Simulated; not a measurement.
# GaSiNH3OF at 2 levels of theory: results, times and hardware

GaSiNH3OF has 8 atoms, and is taken here as neutral and with spin multiplicity 3, which need not be its ground state. A run at the PBE0/def2-TZVPD level (241 basis functions) finished in 28 s, on 2 threads of an Intel Xeon 6975P-C (Granite Rapids). Every run below took under a minute.

Neighbour distances include: Ga–O 1.84 Å, Si–F 1.62 Å, Si–O 1.63 Å, Si–N 1.71 Å. Single point, computed with an electronic-structure code. Settings: def2-TZVPD (241 functions); unrestricted. PBE0 took 28 s on 2 threads of an Intel Xeon 6975P-C (Granite Rapids). Result: energy −2445.53442 hartree.

Another geometry was used too. Neighbour distances include: Ga–O 1.80 Å, Si–F 1.62 Å, Si–O 1.61 Å, Si–N 1.72 Å. Single point, run with an electronic-structure code. Settings: def2-SVP (107 functions); unrestricted; no search from other starts. r²SCAN-D4 took 4.2 s on 2 threads of an Intel Xeon 6975P-C (Granite Rapids). Result: energy −2445.35693 hartree.

The PBE0/def2-TZVPD run was launched with `dft run input.yaml --threads 2 --pin off --max-ram 4350MiB --events-out events.jsonl --progress --plain --runs-dir runs`.

Times are wall-clock times, each measured once on a shared host, where other jobs can slow it. The times of the program are those of a development build of December 2026. Unless noted, its times include a search for a lower state from other starts. The results hold for the settings shown, and need not be converged.
